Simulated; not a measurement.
CsPbBr3: results and run times by method

The system is a periodic cell of composition CsPbBr3. A run at the HSE06 level (40 atoms, 1×1×1 k mesh) needed 41 s, on one NVIDIA H100 GPU and 2 threads of an AMD EPYC 7R13 (Zen 3). Every run below took under a minute.

Cell: 40 atoms, space group P1, edges of 11.799 Å, angles of 90°, 41.06 Å³ per atom. Single points with forces, populations and analysis of states, run with an electronic-structure code. Settings: plane waves to 420 eV with PAW; a 1×1×1 k mesh; no spin polarisation.

Method  Gap (eV)  Largest force (eV/Å)  Wall time  Hardware                                            Notes
PBE     2.53      1.752                 34 s       2 threads, AMD EPYC 7R13 (Zen 3)
HSE06   3.32      1.740                 41 s       1 × NVIDIA H100 + 2 threads, AMD EPYC 7R13 (Zen 3)  also fields on a grid

No cost ratio is given, since the runs differ in hardware and settings. The gap is 0.79 eV wider with HSE06 than with PBE. The forces show that the atoms are well away from equilibrium.

The HSE06 run was launched with:
    dft run in.yaml --threads 2 --pin off --max-ram 61750MiB --runs-dir r --events-out ev --progress --plain --backend cuda --devices 0, --max-vram 37GiB

Times are wall-clock times, each measured once on a host shared with other jobs, which makes it rough. Other jobs may have used the GPU too. The program was a development build of December 2026, and later builds may differ in speed. Gaps are read on the k mesh, which can miss the band edges. Results belong to these settings; their convergence is not shown here.
